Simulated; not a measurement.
# What PBEsol and HSE06 cost for In32As33

The system is a supercell of composition In32As33 with a charge of −1 per cell. A run at the HSE06 level (65 atoms, 1×1×1 shifted k mesh) needed 85 s, on one NVIDIA GB300 GPU and 8 threads of an Arm Neoverse V2. Every run below took under five minutes.

Cell: 65 atoms, edges of 12.175 Å, angles of 90°, 27.76 Å³ per atom. Single point with forces, populations and analysis of states, run with an electronic-structure code. Settings: plane waves to 420 eV with PAW; a 1×1×1 shifted k mesh; no spin polarisation; symmetry off. HSE06 took 85 s on one NVIDIA GB300 GPU and 8 threads of an Arm Neoverse V2. Result: largest force 0.246 eV/Å.

At one k point in this cell, the results of HSE06 may be off.

Starting cell: 65 atoms, edges of 12.175 Å, angles of 90°, 27.76 Å³ per atom. Its atoms' positions may differ from those above. Relaxation of the atoms, run with an electronic-structure code. Further output: populations. Settings: plane waves to 420 eV with PAW; a 1×1×1 shifted k mesh; no spin polarisation; symmetry off. PBEsol took 27 s on one NVIDIA GB300 GPU and 8 threads of an Arm Neoverse V2. Result: gap 0.47 eV.

The HSE06 run was launched with `dft run in.yaml --threads 8 --pin off --max-ram 118750MiB --runs-dir r --events-out ev --progress --plain --backend cuda --devices 0,`.

Each time is the wall time of a single run on a shared host, where other jobs can slow it. Other jobs may have used the GPU too. The times of the program are those of a development build of December 2026. Gaps lie between the cell's highest filled and lowest empty level on the k mesh. Results belong to these settings; their convergence is not shown here.
